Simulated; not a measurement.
# The cost of calculations on Ni3Cu2

The system is a crystal of composition Ni3Cu2. A run at the r²SCAN level (10 atoms, 18×18×2 k mesh) finished in 5.6 min, on 4 threads of an Intel Xeon Platinum 8488C (Sapphire Rapids).

Cell: 10 atoms, space group P-3m1, edges of 2.506, 2.506 and 20.761 Å, angles of 90°, 90° and 120°, 11.29 Å³ per atom. Single points with forces, stress and populations, run with an electronic-structure code. Settings: spin-polarised. Each one ran with 4 threads of an Intel Xeon Platinum 8488C (Sapphire Rapids).
- PBE (plane waves to 420 eV with PAW; 12×12×1 mesh): 17 s; no gap, pressure 0.2 GPa, largest force 0.027 eV/Å, net moment 3.02 μB
- PBEsol (plane waves to 420 eV with PAW; 18×18×2 mesh; also bands on a path, DOS, Bader charges and fields on a grid): 2.6 min; no gap, pressure −9.1 GPa, largest force 0.038 eV/Å, net moment 2.71 μB
- r²SCAN (plane waves to 500 eV with PAW; 18×18×2 mesh; also bands on a path, DOS, Bader charges and fields on a grid): 5.6 min; no gap, pressure −6.2 GPa, largest force 0.207 eV/Å, net moment 4.15 μB

No ratio to PBE is drawn for r²SCAN, since the runs differ in settings.

The r²SCAN run was launched with `dft run input.yaml --threads 4 --pin off --max-ram 8192MiB --backend cpu --events-out ev --progress --plain --runs-dir out`.

Times are wall-clock times, each measured once on a shared host, where other jobs can slow it. The program was a development build of December 2026, and later builds may differ in speed. With spin, its times can include a search for a lower state. Some runs may not have reached the lowest state. The results hold for the settings shown, and need not be converged.
